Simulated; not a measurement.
# The cost of calculations on C10HCo3O9

C10HCo3O9 has 23 atoms, and is taken here with a charge of −1 and with spin multiplicity 2. A run at the PBE0-D4/def2-TZVP level (730 basis functions) took 12 s, on one NVIDIA H100 GPU and 2 threads of an AMD EPYC 7R13 (Zen 3). Every run below took under a minute.

Neighbour distances: Co–Co 2.47 Å, Co–C 1.76 to 1.95 Å, C–O 1.15 to 1.17 Å, C–H 1.10 Å. Single points, computed with an electronic-structure code. Settings: def2-TZVP (730 functions); unrestricted; no search from other starts; density fitting. Each one ran with one NVIDIA H100 GPU and 2 threads of an AMD EPYC 7R13 (Zen 3).

| Method | Energy (hartree) | Wall time | Notes |
| --- | --- | --- | --- |
| PBE-D4 | −5206.14263 | 8.0 s | started from an earlier run |
| PBE0-D4 | −5205.84806 | 12 s |  |
| ωB97X-V | −5206.87280 | 22 s | started from an earlier run |

No ratio to PBE-D4 is drawn for PBE0-D4 or ωB97X-V, because of different settings or a start from an earlier run. The highest filled level lies above zero in at least one run, where the extra charge is then held only by the finite basis.

The PBE0-D4 run was launched with `dft run in.yaml --threads 2 --pin off --events-out ev --progress --plain --max-ram 32768MiB --backend cuda --devices 0, --max-vram 18GiB`.

Each time is the wall time of a single run on a shared host, where other jobs can slow it. Other jobs may have used the GPU too. The program was a development build of December 2026, and later builds may differ in speed. Results belong to these settings; their convergence is not shown here.
